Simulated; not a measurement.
# Timings for C2H8BeGe: HF and r²SCAN

C2H8BeGe has 12 atoms, and is taken here as neutral and with spin multiplicity 1. A run at the r²SCAN-D4/def2-SVP level (109 basis functions) needed 2.2 s, on 2 threads of an Arm Neoverse V1. Every run below took under ten seconds.

Neighbour distances include: Ge–C 1.96 Å, Be–Ge 2.65 Å, C–C 1.54 Å, Be–C 1.72 Å. Single points, run with an electronic-structure code. Each run used 2 threads of an Arm Neoverse V1.

| Method | Basis | Energy (hartree) | Wall time | Notes |
| --- | --- | --- | --- | --- |
| r²SCAN-D4 | def2-SVP (109 functions) | −2172.31224 | 2.2 s | no search from other starts |
| HF | STO-3G (41 functions) | −2145.64327 | 0.20 s |  |

No ratio is drawn from the two times, since the runs differ in settings.

The r²SCAN-D4/def2-SVP run was launched with `dft run input.yaml --threads 2 --pin off --max-ram 4350MiB --events-out events.jsonl --progress --plain --runs-dir runs`.

Times are wall-clock times, each measured once on a shared host, where other jobs can slow it. The program was a development build of December 2026, and later builds may differ in speed. Unless noted, its times include a search for a lower state from other starts. The results hold for the settings shown, and need not be converged.
